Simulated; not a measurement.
# Timings for C2B: PBE, CCSDT(Q) and more

C2B has 3 atoms, and is taken here with a charge of +1 and with spin multiplicity 3, which need not be its ground state. A run at the CCSDT(Q)/cc-pVTZ level (90 basis functions) needed 32 s, on one NVIDIA H100 GPU and 2 threads of an AMD EPYC 7R13 (Zen 3).

Neighbour distances: C–C 1.24 Å, B–C 1.42 Å. Single points, run with an electronic-structure code. Settings: cc-pVTZ (90 functions).

| Method | Energy (hartree) | Correlation energy (hartree) | Wall time | Hardware | Notes |
| --- | --- | --- | --- | --- | --- |
| PBE | −100.30350 | – | 2.6 s | 1 × NVIDIA H100 + 2 threads, AMD EPYC 7R13 (Zen 3) | unrestricted |
| r²SCAN | −100.38687 | – | 2.5 s | 1 × NVIDIA H100 + 2 threads, AMD EPYC 7R13 (Zen 3) | unrestricted; also forces |
| HF | −99.89460 | – | 2.4 s | 1 thread, AMD EPYC 7R13 (Zen 3) | unrestricted |
| B3LYP | −100.44539 | – | 3.8 s | 1 × NVIDIA H100 + 2 threads, AMD EPYC 7R13 (Zen 3) | unrestricted |
| PBE0 | −100.30675 | – | 3.5 s | 1 × NVIDIA H100 + 2 threads, AMD EPYC 7R13 (Zen 3) | unrestricted; also forces |
| r²SCANh | −100.38028 | – | 2.3 s | 1 × NVIDIA H100 + 2 threads, AMD EPYC 7R13 (Zen 3) | unrestricted |
| B2PLYP | −100.35516 | – | 5.5 s | 1 × NVIDIA H100 + 2 threads, AMD EPYC 7R13 (Zen 3) | 3 frozen orbitals; unrestricted |
| RPA@PBE | −100.36514 | −0.51379 | 9.5 s | 1 × NVIDIA H100 + 2 threads, AMD EPYC 7R13 (Zen 3) | 3 frozen orbitals; unrestricted |
| CCSD(T) | −100.20738 | −0.33498 | 14 s | 1 × NVIDIA H100 + 2 threads, AMD EPYC 7R13 (Zen 3) | 3 frozen orbitals; restricted open-shell; also forces |
| CCSDT(Q) | −100.21137 | −0.31677 | 32 s | 1 × NVIDIA H100 + 2 threads, AMD EPYC 7R13 (Zen 3) | 3 frozen orbitals; unrestricted |

No ratio to PBE is drawn for the higher levels, because of different settings or searches for a lower state. ⟨S²⟩ of the unrestricted determinant reaches 2.67, against 2.00 for a pure spin state. The T1 diagnostic reaches 0.100, so coupled cluster is less dependable here than usual.

The CCSDT(Q) run was launched with `dft run in.yaml --threads 2 --pin off --events-out ev --progress --plain --max-ram 16896MiB --backend cuda --devices 0, --max-vram 18GiB`.

Each time is the wall time of a single run on a shared host, where other jobs can slow it. Other jobs may have used the GPU too. The times of the program are those of a development build of December 2026. Unless noted, its times include a search for a lower state from other starts. The results hold for the settings shown, and need not be converged.
